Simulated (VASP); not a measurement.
# MgCu2AsO7: results and run times by method

The system is a periodic cell of composition MgCu2AsO7. A run at the rSCAN-D4 level (11 atoms, 6×5×5 k mesh) took 13 min in VASP, with 1 MPI rank on an Intel Xeon 6975P-C (Granite Rapids).

Cell: 11 atoms, space group P1, edges of 5.117, 5.331 and 5.963 Å, angles of 87.2°, 65.3° and 82.1°, 13.30 Å³ per atom. Single points with forces and stress, computed with VASP 6.6.1. Settings: a 6×5×5 k mesh; no spin polarisation. Each run used 1 MPI rank on an Intel Xeon 6975P-C (Granite Rapids).
- PBE (plane waves to 520 eV with PAW (As, Cu, Mg, O)): 6.8 min; no gap, pressure −0.9 GPa, largest force 0.643 eV/Å
- rSCAN-D4 (plane waves to 400 eV with PAW (As, Cu, Mg, O_s)): 13 min; no gap, pressure −8.1 GPa, largest force 0.798 eV/Å

No ratio is drawn from the two times, since the runs differ in settings. The forces show that the atoms are well away from equilibrium.

The rSCAN-D4 run was launched with `mpirun -np 1 vasp_std > vasp.out`.

Each time is the wall time of a single run on a host shared with other jobs, which makes it rough. The results hold for the settings shown, and need not be converged.
